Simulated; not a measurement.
The cost of calculations on CsI2

CsI2 has 3 atoms, and is taken here with a charge of −1 and with spin multiplicity 3, which need not be its ground state. A run at the MP2/def2-TZVPD level (150 basis functions) finished in 12 s, on 4 threads of an Arm Neoverse V1, building on an earlier run.

Neighbour distances: Cs–I 3.93 Å. Single points, run with an electronic-structure code. Settings: def2-TZVPD (150 functions); unrestricted; no search from other starts; core potential; started from an earlier run. Each run used 4 threads of an Arm Neoverse V1.

Method     Energy (hartree)  Correlation energy (hartree)  Wall time  Notes
LDA        −614.77021        –                             4.6 s
PBE-D4     −615.66081        –                             11 s
r²SCAN-D4  −615.91650        –                             21 s
BHLYP-D4   −615.50793        –                             13 s
LC-ωPBE    −615.74477        –                             57 s
PBE0-D4    −615.69279        –                             12 s
B2PLYP     −615.24529        –                             16 s       8 frozen orbitals
MP2        −614.36370        −1.08263                      12 s       8 frozen orbitals

No ratio to PBE-D4 is drawn for the higher levels, because of a start from an earlier run. The highest filled level lies above zero in at least one run, where the extra charge is then held only by the finite basis.

The MP2 run was launched with:
    dft run in.yaml --threads 4 --pin off --events-out ev --progress --plain --max-ram 3916MiB

Each time is the wall time of a single run on a shared host, where other jobs can slow it. The program was a development build of December 2026, and later builds may differ in speed. Results belong to these settings; their convergence is not shown here.
